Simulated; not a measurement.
The cost of calculations on C2H5OZn

C2H5OZn has 9 atoms, and is taken here as neutral and with spin multiplicity 2. A run at the r²SCAN-D4/def2-SVP level (98 basis functions) finished in 4.5 s, on 2 threads of an Arm Neoverse V1. Every run below took under ten seconds.

Neighbour distances include: Zn–O 1.88 Å, C–O 1.27 Å, C–C 1.37 Å, Zn–H 1.51 Å. Single points, run with an electronic-structure code. Settings: unrestricted. Each run used 2 threads of an Arm Neoverse V1.

Method     Basis                    Energy (hartree)  Wall time  Notes
r²SCAN-D4  def2-SVP (98 functions)  −1933.26667       4.5 s      no search from other starts
HF         STO-3G (38 functions)    −1908.91164       3.9 s

No ratio is drawn from the two times, since the runs differ in settings. ⟨S²⟩ of the unrestricted determinant reaches 2.05, against 0.75 for a pure spin state.

The r²SCAN-D4/def2-SVP run was launched with:
    dft run input.yaml --threads 2 --pin off --max-ram 4350MiB --events-out events.jsonl --progress --plain --runs-dir runs

Times are wall-clock times, each measured once on a host shared with other jobs, which makes it rough. The program was a development build of December 2026, and later builds may differ in speed. Unless noted, its times include a search for a lower state from other starts. Results belong to these settings; their convergence is not shown here.
